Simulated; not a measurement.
# Timings for C3H7BS: PBE, CCSD(T) and more

C3H7BS has 12 atoms, and is taken here as neutral and with spin multiplicity 1. A run at the CCSD(T)/def2-TZVPP level (264 basis functions) took 2.1 min, on 4 threads of an AMD EPYC 7B13 (Zen 3). Every run below took under five minutes.

Neighbour distances include: C–S 1.79 Å, B–S 1.97 Å, C–C 1.49 to 1.51 Å, B–C 1.54 to 1.57 Å. Single points, computed with an electronic-structure code. Hardware for each run: 4 threads of an AMD EPYC 7B13 (Zen 3).

| Method | Basis | Energy (hartree) | Correlation energy (hartree) | HOMO–LUMO gap (eV) | Dipole (D) | Wall time | Notes |
| --- | --- | --- | --- | --- | --- | --- | --- |
| PBE-D4 | def2-TZVPP (264 functions) | −541.22005 | – | 4.82 | 1.64 | 2.4 s | also forces |
| r²SCAN-D4 | def2-TZVPP (264 functions) | −541.47103 | – | 5.31 | 1.62 | 4.1 s | also forces |
| B3LYP-D4 | def2-TZVPP (264 functions) | −541.62474 | – | 6.52 | 1.57 | 4.6 s | also forces |
| PBE0-D4 | def2-TZVPP (264 functions) | −541.27672 | – | 6.96 | – | 2.8 s |  |
| ωB97X-V | def2-TZVPP (264 functions) | −541.48764 | – | 11.38 | – | 6.5 s |  |
| B2PLYP | def2-TZVPP (264 functions) | −541.31417 | – | – | – | 5.5 s | 9 frozen orbitals |
| MP2 | def2-QZVPP (508 functions) | −540.76275 | −0.85699 | – | – | 33 s | 9 frozen orbitals |
| CCSD(T) | def2-TZVPP (264 functions) | −540.77585 | −0.88782 | – | – | 2.1 min | 9 frozen orbitals |

On like hardware and at like settings, r²SCAN-D4/def2-TZVPP took about 1.7 times as long as PBE-D4/def2-TZVPP, and B3LYP-D4/def2-TZVPP about 1.9 times. No ratio to PBE-D4/def2-TZVPP is drawn for the other higher levels, since the runs differ in settings.

The CCSD(T)/def2-TZVPP run was launched with `dft run in.yaml --threads 4 --pin off --events-out ev --progress --plain --max-ram 10444MiB`.

Times are wall-clock times, each measured once on a shared host, where other jobs can slow it. The program was a development build of December 2026, and later builds may differ in speed. Unless noted, its times include a search for a lower state from other starts. The results hold for the settings shown, and need not be converged.
